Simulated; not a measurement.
# How long does r²SCAN take for ThH2SO6?

The system is a periodic cell of composition ThH2SO6. A run at the r²SCAN level (40 atoms, 2×4×3 k mesh) took 4.9 min, on 1 thread of an Arm Neoverse V1.

Starting cell: 40 atoms, space group Pnma, edges of 11.684, 6.047 and 7.047 Å, angles of 90°, 12.45 Å³ per atom. Relaxation of the atoms, computed with an electronic-structure code. Further output: populations and field gradients. Settings: plane waves to 420 eV with PAW; a 2×4×3 k mesh; no spin polarisation. PBE took 9.9 min on 1 thread of an Arm Neoverse V1. Result: gap 5.22 eV.

Cell: 40 atoms, space group Pnma, edges of 11.684, 6.047 and 7.047 Å, angles of 90°, 12.45 Å³ per atom. Single point with forces, stress, populations and field gradients, computed with an electronic-structure code. Settings: plane waves to 500 eV with PAW; a 2×4×3 k mesh; no spin polarisation. r²SCAN took 4.9 min on 1 thread of an Arm Neoverse V1. Result: gap 5.87 eV, pressure −1.1 GPa, largest force 0.723 eV/Å.

The forces show that the atoms are well away from equilibrium.

The r²SCAN run was launched with `dft run input.yaml --threads 1 --pin off --max-ram 3072MiB --backend cpu --events-out ev --progress --plain --runs-dir out`.

Each time is the wall time of a single run on a shared host, where other jobs can slow it. The times of the program are those of a development build of December 2026. Gaps are read on the k mesh, which can miss the band edges. The results hold for the settings shown, and need not be converged.
